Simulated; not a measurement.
# AlSiNH6: results and run times by method

AlSiNH6 has 9 atoms, and is taken here with a charge of +1 and with spin multiplicity 2. A run at the CCSD(T)/def2-TZVPP level (199 basis functions) took 10 min, on 2 threads of an AMD EPYC 7B13 (Zen 3).

Neighbour distances include: Al–Si 2.45 Å, Al–N 1.77 Å, Si–H 1.49 Å, Al–H 1.59 Å. Single points, computed with an electronic-structure code. Settings: unrestricted. Each run used 2 threads of an AMD EPYC 7B13 (Zen 3).

| Method | Basis | Energy (hartree) | Correlation energy (hartree) | Wall time | Notes |
| --- | --- | --- | --- | --- | --- |
| PBE-D4 | def2-TZVPP (199 functions) | −589.64763 | – | 9.5 s |  |
| r²SCAN-D4 | def2-TZVPP (199 functions) | −589.91693 | – | 18 s |  |
| B3LYP-D4 | def2-TZVPP (199 functions) | −590.05991 | – | 12 s |  |
| PBE0-D4 | def2-TZVPP (199 functions) | −589.69564 | – | 12 s |  |
| ωB97M-V | def2-TZVPP (199 functions) | −589.91279 | – | 38 s |  |
| B2PLYP | def2-TZVPP (199 functions) | −589.70807 | – | 22 s | 11 frozen orbitals |
| MP2 | def2-QZVPP (377 functions) | −588.96607 | −0.39336 | 37 s | 11 frozen orbitals |
| CCSD(T) | def2-TZVPP (199 functions) | −588.98640 | −0.43276 | 10 min | 11 frozen orbitals |

No ratio to PBE-D4/def2-TZVPP is drawn for the higher levels, because of different settings or searches for a lower state.

The CCSD(T)/def2-TZVPP run was launched with `dft run in.yaml --threads 2 --pin off --events-out ev --progress --plain --max-ram 4352MiB`.

Times are wall-clock times, each measured once on a host shared with other jobs, which makes it rough. The times of the program are those of a development build of December 2026. Unless noted, its times include a search for a lower state from other starts. The results hold for the settings shown, and need not be converged.
